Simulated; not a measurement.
# Timings for C2H7NOSi: LDA, CCSD(T) and more

C2H7NOSi (SMILES CN=CO[SiH3]) has 12 atoms, and is taken here as neutral and with spin multiplicity 1. A run at the CCSD(T)/def2-TZVPP level (264 basis functions) took 3.0 min, on 4 threads of an Arm Neoverse V2. Every run below took under five minutes.

Neighbour distances include: Si–O 1.69 Å, C–O 1.34 Å, C–N 1.26 to 1.44 Å, Si–H 1.48 Å. Single points, run with an electronic-structure code. Each one ran with 4 threads of an Arm Neoverse V2.

| Method | Basis | Energy (hartree) | Correlation energy (hartree) | HOMO–LUMO gap (eV) | Dipole (D) | Wall time | Notes |
| --- | --- | --- | --- | --- | --- | --- | --- |
| LDA | def2-TZVPP (264 functions) | −497.10364 | – | 5.37 | – | 1.2 s |  |
| revPBE-D4 | def2-TZVPP (264 functions) | −499.90227 | – | 5.54 | – | 2.1 s |  |
| B97M-V | def2-TZVPP (264 functions) | −499.89765 | – | 6.29 | – | 9.5 s |  |
| r²SCAN-D4 | def2-TZVPP (264 functions) | −499.86105 | – | 6.04 | 1.36 | 4.9 s | also forces |
| HSE06-D4 | def2-TZVPP (264 functions) | −499.62525 | – | 7.26 | – | 3.0 s |  |
| PBE0-D4 | def2-TZVPP (264 functions) | −499.64340 | – | 8.05 | – | 2.8 s |  |
| r²SCAN0-D4 | def2-TZVPP (264 functions) | −499.82949 | – | 8.37 | – | 5.5 s |  |
| B2PLYP | def2-TZVPP (264 functions) | −499.71836 | – | – | – | 5.5 s | 9 frozen orbitals |
| MP2 | def2-QZVPP (508 functions) | −499.15236 | −0.95822 | – | – | 24 s | 9 frozen orbitals |
| RPA@PBE | def2-TZVPP (264 functions) | −499.58778 | −1.47830 | – | – | 6.0 s | 9 frozen orbitals |
| CCSD(T) | def2-TZVPP (264 functions) | −499.14859 | −0.97360 | – | – | 3.0 min | 9 frozen orbitals |

At the same numerical settings on the same kind of machine, B2PLYP/def2-TZVPP took about 4.4 times as long as LDA/def2-TZVPP, RPA@PBE/def2-TZVPP about 4.8 times and CCSD(T)/def2-TZVPP about 140 times. No ratio to LDA/def2-TZVPP is drawn for r²SCAN-D4/def2-TZVPP or MP2/def2-QZVPP, since the runs differ in settings.

The CCSD(T)/def2-TZVPP run was launched with `dft run in.yaml --threads 4 --pin off --events-out ev --progress --plain --max-ram 10444MiB`.

Each time is the wall time of a single run on a host shared with other jobs, which makes it rough. The times of the program are those of a development build of December 2026. Unless noted, its times include a search for a lower state from other starts. Results belong to these settings; their convergence is not shown here.
